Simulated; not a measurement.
# C4H6O2Se at 2 levels of theory: results, times and hardware

C4H6O2Se (SMILES COC[Se]C=C=O) has 13 atoms, and is taken here as neutral and with spin multiplicity 1. A run at the r²SCAN-D4/def2-SVP level (146 basis functions) took 1.6 s, on 4 threads of an Arm Neoverse V2. Every run below took under ten seconds.

Neighbour distances: C–Se 1.92 to 2.02 Å, C–O 1.16 to 1.41 Å, C–C 1.29 Å, C–H 1.07 to 1.10 Å. Single points, run with an electronic-structure code. Each one ran with 4 threads of an Arm Neoverse V2.

| Method | Basis | Energy (hartree) | Wall time | Notes |
| --- | --- | --- | --- | --- |
| r²SCAN-D4 | def2-SVP (146 functions) | −2707.28523 | 1.6 s | no search from other starts |
| HF | STO-3G (54 functions) | −2674.27537 | 0.20 s |  |

No ratio is drawn from the two times, since the runs differ in settings.

The r²SCAN-D4/def2-SVP run was launched with `dft run input.yaml --threads 4 --pin off --max-ram 7830MiB --events-out events.jsonl --progress --plain --runs-dir runs`.

Each time is the wall time of a single run on a host shared with other jobs, which makes it rough. The program was a development build of December 2026, and later builds may differ in speed. Unless noted, its times include a search for a lower state from other starts. Results belong to these settings; their convergence is not shown here.
